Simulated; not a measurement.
# C4H11BGe at 3 levels of theory: results, times and hardware

C4H11BGe (SMILES BC1CC[CH]1[GeH3]) has 17 atoms, and is taken here as neutral and with spin multiplicity 1. A run at the CCSD(T)/def2-SVP level (157 basis functions) needed 2.2 min, on 2 threads of an Intel Xeon at 2.5 GHz (Skylake/Cascade Lake). Every run below took under five minutes.

Neighbour distances include: Ge–C 1.96 Å, C–C 1.54 to 1.61 Å, B–C 1.53 Å, Ge–H 1.54 Å. Single points, computed with an electronic-structure code. Hardware for each run: 2 threads of an Intel Xeon at 2.5 GHz (Skylake/Cascade Lake).

| Method | Basis | Energy (hartree) | Correlation energy (hartree) | Wall time | Notes |
| --- | --- | --- | --- | --- | --- |
| MP2 | def2-TZVPP (357 functions) | −2258.97823 | −1.05852 | 49 s | 14 frozen orbitals |
| CCSD(T) | def2-SVP (157 functions) | −2258.44857 | −0.98638 | 2.2 min | 14 frozen orbitals |

No cost ratio is given, since the runs differ in settings.

Another geometry was used too. Neighbour distances include: Ge–C 1.97 Å, C–C 1.53 to 1.55 Å, B–C 1.56 Å, Ge–H 1.50 Å. Single point, computed with an electronic-structure code. Settings: def2-SVP (157 functions); no search from other starts. r²SCAN-D4 took 7.5 s on 2 threads of an Intel Xeon at 2.5 GHz (Skylake/Cascade Lake). Result: energy −2260.30306 hartree, HOMO–LUMO gap 4.63 eV.

The CCSD(T)/def2-SVP run was launched with `dft run input.yaml --threads 2 --pin off --max-ram 5220MiB --events-out events.jsonl --progress --plain --runs-dir runs`.

Times are wall-clock times, each measured once on a shared host, where other jobs can slow it. The program was a development build of December 2026, and later builds may differ in speed. Unless noted, its times include a search for a lower state from other starts. Results belong to these settings; their convergence is not shown here.
